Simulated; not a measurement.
# How long does r²SCAN take for MgSc?

The system is a crystal of composition MgSc. A relaxation of cell and atoms at the r²SCAN level (2 atoms, 16×16×16 k mesh) needed 33 s, on 1 thread of a virtual AMD Turin (Zen 5). Every run below took under a minute.

Starting cell: 2 atoms, space group Fm-3m, edges of 4.049 Å, angles of 60°, 23.46 Å³ per atom. Relaxations of cell and atoms, run with an electronic-structure code. Settings: a 16×16×16 k mesh; no spin polarisation.
- PBE (plane waves to 420 eV with PAW): 16 s on 1 thread of an Intel Xeon 6975P-C (Granite Rapids); relaxed volume 25.61 Å³/atom, no gap
- r²SCAN (plane waves to 500 eV with PAW; also fields on a grid): 33 s on 1 thread of a virtual AMD Turin (Zen 5); relaxed volume 25.35 Å³/atom, no gap

No cost ratio is given, since the runs differ in hardware and settings.

The r²SCAN run was launched with `dft run input.yaml --threads 1 --pin off --max-ram 3072MiB --backend cpu --events-out ev --progress --plain --runs-dir out`.

Times are wall-clock times, each measured once on a host shared with other jobs, which makes it rough. The program was a development build of December 2026, and later builds may differ in speed. The results hold for the settings shown, and need not be converged.
